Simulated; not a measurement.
# What PBE and BHLYP cost for InH4SO2Cl

InH4SO2Cl has 9 atoms, and is taken here as neutral and with spin multiplicity 1. A geometry optimisation at the BHLYP/def2-SVP level (110 basis functions) took 43 s, on 2 threads of an Intel Xeon 6975P-C (Granite Rapids).

Neighbour distances at the start include: In–Cl 2.34 Å, In–S 2.45 Å, In–O 1.97 Å, S–H 1.34 Å. No bond of normal length joins InH2SOCl and H2O, which come within 2.60 Å. Geometry optimisation, computed with an electronic-structure code. Settings: def2-SVP (110 functions); core potential. BHLYP took 43 s on 2 threads of an Intel Xeon 6975P-C (Granite Rapids). Result: energy −1200.94674 hartree, dipole 3.52 D.

Neighbour distances at the start include: In–Cl 2.36 Å, In–S 2.46 Å, In–O 2.01 Å, S–H 1.37 Å. No bond of normal length joins InH2SOCl and H2O, which come within 2.60 Å. Geometry optimisation, run with an electronic-structure code. Settings: def2-SVP (110 functions); core potential. PBE-D4 took 25 s on 4 threads of an Arm Neoverse V1. Result: energy −1200.59205 hartree, dipole 2.36 D.

The BHLYP run was launched with `dft run input.yaml --threads 2 --pin off --max-ram 3072MiB --backend cpu --events-out ev --progress --plain --runs-dir out`.

Times are wall-clock times, each measured once on a host shared with other jobs, which makes it rough. The program was a development build of December 2026, and later builds may differ in speed. Unless noted, its times include a search for a lower state from other starts. Results belong to these settings; their convergence is not shown here.
